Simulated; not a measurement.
How long does CCSD(T) take for CH6FNSSi?

CH6FNSSi (SMILES CS[SiH](N)F) has 11 atoms, and is taken here as neutral and with spin multiplicity 1. A run at the CCSD(T)/def2-TZVPP level (261 basis functions) needed 3.3 min, on 4 threads of an Arm Neoverse V1.

Neighbour distances include: Si–S 2.11 Å, Si–F 1.61 Å, C–S 1.82 Å, Si–N 1.69 Å. Single points, run with an electronic-structure code. Each run used 4 threads of an Arm Neoverse V1.

Method     Basis                       Energy (hartree)  Correlation energy (hartree)  HOMO–LUMO gap (eV)  Dipole (D)  Wall time  Notes
PBE-D4     def2-TZVPP (261 functions)  −883.70436        –                             5.18                0.69        2.9 s      also forces
r²SCAN-D4  def2-TZVPP (261 functions)  −884.09359        –                             5.81                0.65        5.5 s      also forces
B3LYP-D4   def2-TZVPP (261 functions)  −884.29707        –                             6.81                0.69        5.5 s      also forces
PBE0-D4    def2-TZVPP (261 functions)  −883.77725        –                             7.31                –           3.6 s
ωB97X-V    def2-TZVPP (261 functions)  −884.07180        –                             11.70               –           9.0 s
B2PLYP     def2-TZVPP (261 functions)  −883.85942        –                             –                   –           6.5 s      13 frozen orbitals
MP2        def2-QZVPP (491 functions)  −883.00587        −1.01376                      –                   –           24 s       13 frozen orbitals
CCSD(T)    def2-TZVPP (261 functions)  −882.97876        −1.01699                      –                   –           3.3 min    13 frozen orbitals

At the same numerical settings on the same kind of machine, r²SCAN-D4/def2-TZVPP took about 1.9 times as long as PBE-D4/def2-TZVPP, and B3LYP-D4/def2-TZVPP about 1.9 times. No ratio to PBE-D4/def2-TZVPP is drawn for the other higher levels, since the runs differ in settings.

The CCSD(T)/def2-TZVPP run was launched with:
    dft run in.yaml --threads 4 --pin off --events-out ev --progress --plain --max-ram 10444MiB

Times are wall-clock times, each measured once on a shared host, where other jobs can slow it. The program was a development build of December 2026, and later builds may differ in speed. Unless noted, its times include a search for a lower state from other starts. Results belong to these settings; their convergence is not shown here.
